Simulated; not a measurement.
# How long does HSE06 take for W23Se47Cl?

The system is a supercell of composition W23Se47Cl with a charge of −2 per cell. A run at the HSE06 level (71 atoms, 1×1×1 shifted k mesh) needed 3.4 min, on one NVIDIA H100 GPU and 4 threads of an AMD EPYC 7R13 (Zen 3), building on an earlier run. Every run below took under five minutes.

Cell: 71 atoms, edges of 11.258, 11.258 and 12.826 Å, angles of 90°, 90° and 120°, 19.83 Å³ per atom. Single points with forces, run with an electronic-structure code. Settings: spin-polarised; total moment held. Each one ran with one NVIDIA H100 GPU and 4 threads of an AMD EPYC 7R13 (Zen 3).

| Method | Basis | k mesh | Gap (eV) | Largest force (eV/Å) | Net moment (μB) | Wall time | Notes |
| --- | --- | --- | --- | --- | --- | --- | --- |
| PBE | PAW (an earlier set), 420 eV | 2×2×2 shifted | 0.13 | 0.219 | 1.00 | 64 s | started from an earlier run; also populations, field gradients and analysis of states |
| r²SCAN | PAW (an earlier set), 500 eV | 2×2×2 shifted | 0.27 | 0.399 | 1.00 | 27 s |  |
| HSE06 | PAW (an earlier set), 420 eV | 1×1×1 shifted | – | 0.576 | – | 3.4 min | started from an earlier run; also populations, field gradients and analysis of states |

No ratio to PBE is drawn for r²SCAN or HSE06, since the runs differ in settings. At one k point in this cell, the results of HSE06 may be off.

Times are wall-clock times, each measured once on a shared host, where other jobs can slow it. Other jobs may have used the GPU too. The times of the program are those of a development build of December 2026. With spin, its times can include a search for a lower state. Gaps lie between the cell's highest filled and lowest empty level on the k mesh. The results hold for the settings shown, and need not be converged.
